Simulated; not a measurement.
# C3H6ClGa at 11 levels of theory: results, times and hardware

C3H6ClGa (SMILES C=[CH][Ga]([CH3])[Cl]) has 11 atoms, and is taken here as neutral and with spin multiplicity 1. A run at the CCSD(T)/def2-TZVPP level (267 basis functions) finished in 4.8 min, on 4 threads of an Arm Neoverse V1. Every run below took under ten minutes.

Neighbour distances: Ga–Cl 2.17 Å, Ga–C 1.94 to 1.95 Å, C–C 1.33 Å, C–H 1.09 Å. Single points, computed with an electronic-structure code. Each one ran with 4 threads of an Arm Neoverse V1.

| Method | Basis | Energy (hartree) | Correlation energy (hartree) | HOMO–LUMO gap (eV) | Dipole (D) | Wall time | Notes |
| --- | --- | --- | --- | --- | --- | --- | --- |
| BLYP-D4 | def2-TZVPP (267 functions) | −2503.10544 | – | 4.26 | – | 2.7 s |  |
| revPBE-D4 | def2-TZVPP (267 functions) | −2502.84657 | – | 4.36 | – | 2.5 s |  |
| B97M-V | def2-TZVPP (267 functions) | −2502.59886 | – | 4.81 | – | 10 s |  |
| r²SCAN-D4 | def2-TZVPP (267 functions) | −2502.97100 | – | 4.77 | 2.63 | 6.0 s | also forces |
| BHLYP-D4 | def2-TZVPP (267 functions) | −2502.99546 | – | 8.48 | – | 4.4 s |  |
| HSE06-D4 | def2-TZVPP (267 functions) | −2502.52244 | – | 5.67 | – | 4.4 s |  |
| PBE0-D4 | def2-TZVPP (267 functions) | −2502.53842 | – | 6.44 | – | 4.1 s |  |
| B2PLYP | def2-TZVPP (267 functions) | −2502.47865 | – | – | – | 7.0 s | 17 frozen orbitals |
| MP2 | def2-QZVPP (510 functions) | −2501.22133 | −1.21286 | – | – | 41 s | 17 frozen orbitals |
| RPA@PBE | def2-TZVPP (267 functions) | −2501.37187 | −1.48923 | – | – | 7.5 s | 17 frozen orbitals |
| CCSD(T) | def2-TZVPP (267 functions) | −2500.94786 | −0.99722 | – | – | 4.8 min | 17 frozen orbitals |

With matching settings and hardware, B2PLYP/def2-TZVPP took about 2.6 times as long as BLYP-D4/def2-TZVPP, RPA@PBE/def2-TZVPP about 2.8 times and CCSD(T)/def2-TZVPP about 110 times. No ratio to BLYP-D4/def2-TZVPP is drawn for r²SCAN-D4/def2-TZVPP or MP2/def2-QZVPP, since the runs differ in settings.

The CCSD(T)/def2-TZVPP run was launched with `dft run in.yaml --threads 4 --pin off --events-out ev --progress --plain --max-ram 10444MiB`.

Each time is the wall time of a single run on a host shared with other jobs, which makes it rough. The program was a development build of December 2026, and later builds may differ in speed. Unless noted, its times include a search for a lower state from other starts. Results belong to these settings; their convergence is not shown here.
